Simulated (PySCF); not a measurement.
# C4H6N2S: results and run times by method

C4H6N2S has 13 atoms, and is taken here as neutral and with spin multiplicity 1. An NMR calculation at the PBE0/pcSseg-1 level (156 basis functions) needed 20 s in PySCF, on 1 thread of an Arm Neoverse V2. Every run below took under a minute.

Neighbour distances include: C–S 1.68 to 1.78 Å, N–N 1.35 Å, C–N 1.27 Å, C–C 1.44 to 1.46 Å. No bond of normal length joins C4H5N2S and H, which come within 1.38 Å. TDDFT calculation with polarisability and fields on a grid, run with PySCF 2.14.0 (with in-house routines). Settings: def2-SVPD (195 functions); density fitting. CAM-B3LYP (5 singlets and 2 triplets) took 33 s on 1 thread of an Arm Neoverse V2. Result: lowest singlet excitation 4.95 eV, HOMO–LUMO gap 8.76 eV.

The geometry is the same as above. NMR calculation with field gradients and fields on a grid, run with PySCF 2.14.0 (with in-house routines). Settings: pcSseg-1 (156 functions); density fitting. PBE0 took 20 s on 1 thread of an Arm Neoverse V2. Result: mean C shielding 85.3 ppm, mean H shielding 26.19 ppm, HOMO–LUMO gap 6.44 eV.

Times are wall-clock times, each measured once on a shared host, where other jobs can slow it. The results hold for the settings shown, and need not be converged.
